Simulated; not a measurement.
# Sr31O33 at 2 levels of theory: results, times and hardware

The system is a supercell of composition Sr31O33. A run at the HSE06 level (64 atoms, 1×1×1 shifted k mesh) took 46 s, on one NVIDIA GB300 GPU and 8 threads of an Arm Neoverse V2. Every run below took under a minute.

Cell: 64 atoms, edges of 10.245 Å, angles of 90°, 16.80 Å³ per atom. Single point with forces, populations and analysis of states, run with an electronic-structure code. Settings: plane waves to 420 eV with PAW; a 1×1×1 shifted k mesh; no spin polarisation; symmetry off. HSE06 took 46 s on one NVIDIA GB300 GPU and 8 threads of an Arm Neoverse V2. Result: gap 0.39 eV, largest force 1.205 eV/Å.

The forces show that the atoms are well away from equilibrium.

Starting cell: 64 atoms, edges of 10.245 Å, angles of 90°, 16.80 Å³ per atom. Its atoms' positions may differ from those above. Relaxation of the atoms, computed with an electronic-structure code. Further output: populations. Settings: plane waves to 420 eV with PAW; a 1×1×1 shifted k mesh; no spin polarisation; symmetry off. PBEsol took 17 s on one NVIDIA GB300 GPU and 8 threads of an Arm Neoverse V2. Result: gap 0.02 eV.

The HSE06 run was launched with `dft run in.yaml --threads 8 --pin off --max-ram 118750MiB --runs-dir r --events-out ev --progress --plain --backend cuda --devices 0,`.

Times are wall-clock times, each measured once on a shared host, where other jobs can slow it. Other jobs may have used the GPU too. The times of the program are those of a development build of December 2026. Gaps lie between the cell's highest filled and lowest empty level on the k mesh. Results belong to these settings; their convergence is not shown here.
